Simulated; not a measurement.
# The cost of calculations on C3H6BN

C3H6BN (SMILES BN=C1CC1) has 11 atoms, and is taken here as neutral and with spin multiplicity 1. A run at the CCSD(T)/def2-TZVPP level (239 basis functions) finished in 5.1 min, on 2 threads of an Intel Xeon Platinum 8259CL (Cascade Lake). Every run below took under ten minutes.

Neighbour distances include: C–N 1.23 Å, B–N 1.36 Å, C–C 1.46 to 1.54 Å, C–H 1.09 Å. Single points, run with an electronic-structure code. Each one ran with 2 threads of an Intel Xeon Platinum 8259CL (Cascade Lake).

| Method | Basis | Energy (hartree) | Correlation energy (hartree) | HOMO–LUMO gap (eV) | Dipole (D) | Wall time | Notes |
| --- | --- | --- | --- | --- | --- | --- | --- |
| BLYP-D4 | def2-TZVPP (239 functions) | −197.48685 | – | 4.27 | – | 3.2 s |  |
| revPBE-D4 | def2-TZVPP (239 functions) | −197.52463 | – | 4.27 | – | 3.1 s |  |
| B97M-V | def2-TZVPP (239 functions) | −197.56082 | – | 4.80 | – | 12 s |  |
| r²SCAN-D4 | def2-TZVPP (239 functions) | −197.43429 | – | 4.67 | 2.93 | 6.5 s | also forces |
| HSE06-D4 | def2-TZVPP (239 functions) | −197.30259 | – | 5.71 | – | 4.5 s |  |
| PBE0-D4 | def2-TZVPP (239 functions) | −197.31464 | – | 6.49 | – | 4.2 s |  |
| r²SCANh-D4 | def2-TZVPP (239 functions) | −197.42473 | – | 5.49 | – | 6.5 s |  |
| PBE-QIDH | def2-TZVPP (239 functions) | −197.27092 | – | – | – | 9.0 s | 5 frozen orbitals |
| MP2 | def2-QZVPP (465 functions) | −197.09459 | −0.83797 | – | – | 36 s | 5 frozen orbitals |
| RPA@PBE | def2-TZVPP (239 functions) | −197.49526 | −1.29926 | – | – | 9.0 s | 5 frozen orbitals |
| CCSD(T) | def2-TZVPP (239 functions) | −197.10865 | −0.86084 | – | – | 5.1 min | 5 frozen orbitals |

With matching settings and hardware, PBE-QIDH/def2-TZVPP took about 2.8 times as long as BLYP-D4/def2-TZVPP, RPA@PBE/def2-TZVPP about 2.8 times and CCSD(T)/def2-TZVPP about 96 times. No ratio to BLYP-D4/def2-TZVPP is drawn for r²SCAN-D4/def2-TZVPP or MP2/def2-QZVPP, since the runs differ in settings.

The CCSD(T)/def2-TZVPP run was launched with `dft run in.yaml --threads 2 --pin off --events-out ev --progress --plain --max-ram 4352MiB`.

Times are wall-clock times, each measured once on a host shared with other jobs, which makes it rough. The times of the program are those of a development build of December 2026. Unless noted, its times include a search for a lower state from other starts. Results belong to these settings; their convergence is not shown here.
